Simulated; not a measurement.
# How long does PBE0 take for C2H2LiNa?

C2H2LiNa has 6 atoms, and is taken here as neutral and with spin multiplicity 3, which need not be its ground state. A run at the PBE0/def2-TZVPD level (144 basis functions) finished in 24 s, on 1 thread of an Arm Neoverse V2. Every run below took under a minute.

Neighbour distances include: Na–C 2.43 to 2.83 Å, Na–Li 2.67 Å, C–C 1.24 Å, Li–C 2.02 Å. Single point, computed with an electronic-structure code. Settings: def2-TZVPD (144 functions); unrestricted. PBE0 took 24 s on 1 thread of an Arm Neoverse V2. Result: energy −246.82425 hartree.

Another geometry was used too. Neighbour distances include: Na–C 2.40 to 2.79 Å, Na–Li 2.57 Å, C–C 1.21 Å, Li–C 2.05 Å. Single point, run with an electronic-structure code. Settings: def2-SVP (62 functions); unrestricted; no search from other starts. r²SCAN-D4 took 5.1 s on 1 thread of an Arm Neoverse V2. Result: energy −246.79182 hartree.

The PBE0/def2-TZVPD run was launched with `dft run input.yaml --threads 1 --pin off --max-ram 2610MiB --events-out events.jsonl --progress --plain --runs-dir runs`.

Each time is the wall time of a single run on a shared host, where other jobs can slow it. The program was a development build of December 2026, and later builds may differ in speed. Unless noted, its times include a search for a lower state from other starts. Results belong to these settings; their convergence is not shown here.
